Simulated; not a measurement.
# The cost of calculations on C2H11AlGeSi

C2H11AlGeSi (SMILES [CH3][Al]([SiH3])[CH2][GeH3]) has 16 atoms, and is taken here as neutral and with spin multiplicity 1. A run at the CCSD(T)/def2-SVP level (151 basis functions) took 74 s, on 2 threads of an Intel Xeon at 2.5 GHz (Skylake/Cascade Lake). Every run below took under five minutes.

Neighbour distances include: Ge–C 1.96 Å, Al–Si 2.46 Å, Al–C 1.96 Å, Ge–H 1.54 Å. Single points, run with an electronic-structure code. Each one ran with 2 threads of an Intel Xeon at 2.5 GHz (Skylake/Cascade Lake).

| Method | Basis | Energy (hartree) | Correlation energy (hartree) | Wall time | Notes |
| --- | --- | --- | --- | --- | --- |
| MP2 | def2-TZVPP (348 functions) | −2689.23330 | −0.83056 | 43 s | 21 frozen orbitals |
| CCSD(T) | def2-SVP (151 functions) | −2688.65358 | −0.78902 | 74 s | 21 frozen orbitals |

No cost ratio is given, since the runs differ in settings.

Another geometry was used too. Neighbour distances include: Ge–C 1.97 Å, Al–Si 2.42 Å, Al–C 1.99 to 2.00 Å, Ge–H 1.50 to 1.51 Å. Single point, computed with an electronic-structure code. Settings: def2-SVP (151 functions); no search from other starts. r²SCAN-D4 took 6.9 s on 2 threads of an Intel Xeon at 2.5 GHz (Skylake/Cascade Lake). Result: energy −2691.14546 hartree, HOMO–LUMO gap 4.36 eV.

The CCSD(T)/def2-SVP run was launched with `dft run input.yaml --threads 2 --pin off --max-ram 5220MiB --events-out events.jsonl --progress --plain --runs-dir runs`.

Each time is the wall time of a single run on a shared host, where other jobs can slow it. The times of the program are those of a development build of December 2026. Unless noted, its times include a search for a lower state from other starts. The results hold for the settings shown, and need not be converged.
